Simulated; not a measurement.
# What PBE and CCSD(T) cost for Au2Si2

Au2Si2 has 4 atoms, and is taken here as neutral and with spin multiplicity 1. A run at the CCSD(T)/def2-TZVP level (154 basis functions) needed 98 s, on 4 threads of an Arm Neoverse N1, building on an earlier run. Every run below took under five minutes.

Neighbour distances: Au–Si 2.26 to 2.43 Å, Si–Si 2.19 Å. Single points, computed with an electronic-structure code. Settings: def2-TZVP (154 functions); no search from other starts; core potential; started from an earlier run. Each run used 4 threads of an Arm Neoverse N1.

| Method | Energy (hartree) | Correlation energy (hartree) | HOMO–LUMO gap (eV) | Dipole (D) | Wall time | Notes |
| --- | --- | --- | --- | --- | --- | --- |
| PBE-D4 | −850.30609 | – | 1.12 | 1.59 | 3.4 s | also forces |
| r²SCAN-D4 | −850.56098 | – | 1.38 | – | 7.0 s |  |
| HF | −847.42649 | – | 6.27 | – | 2.4 s |  |
| PBE0-D4 | −850.24215 | – | 2.49 | – | 4.0 s |  |
| PBE-QIDH | −849.67931 | – | – | – | 8.0 s | 10 frozen orbitals |
| CCSD(T) | −848.51745 | −1.09095 | – | – | 98 s | 10 frozen orbitals |

No ratio to PBE-D4 is drawn for the higher levels, since the runs differ in settings.

The CCSD(T) run was launched with `dft run in.yaml --threads 4 --pin off --events-out ev --progress --plain --max-ram 3916MiB`.

Each time is the wall time of a single run on a host shared with other jobs, which makes it rough. The times of the program are those of a development build of December 2026. Results belong to these settings; their convergence is not shown here.
